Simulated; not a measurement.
# How long does r²SCAN take for KCaSiHO4?

The system is a crystal of composition KCaSiHO4. A run at the r²SCAN level (16 atoms, 5×3×5 k mesh) needed 92 s, on 1 thread of an Arm Neoverse V2.

Cell: 16 atoms, space group P2_1, edges of 5.608, 7.539 and 5.656 Å, angles of 90°, 118.6° and 90°, 13.12 Å³ per atom. Single points with forces, stress, populations and field gradients, computed with an electronic-structure code. Settings: a 5×3×5 k mesh; no spin polarisation. Each run used 1 thread of an Arm Neoverse V2.

| Method | Basis | Gap (eV) | Pressure (GPa) | Largest force (eV/Å) | Wall time | Notes |
| --- | --- | --- | --- | --- | --- | --- |
| PBE | PAW, 420 eV | 4.36 | −0.3 | 0.109 | 46 s | also fields on a grid |
| r²SCAN | PAW, 500 eV | 4.90 | −3.9 | 0.504 | 92 s |  |

No cost ratio is given, since the runs differ in settings.

The r²SCAN run was launched with `dft run input.yaml --threads 1 --pin off --max-ram 2560MiB --backend cpu --events-out ev --progress --plain --runs-dir out`.

Times are wall-clock times, each measured once on a shared host, where other jobs can slow it. The program was a development build of December 2026, and later builds may differ in speed. Gaps are read on the k mesh, which can miss the band edges. Results belong to these settings; their convergence is not shown here.
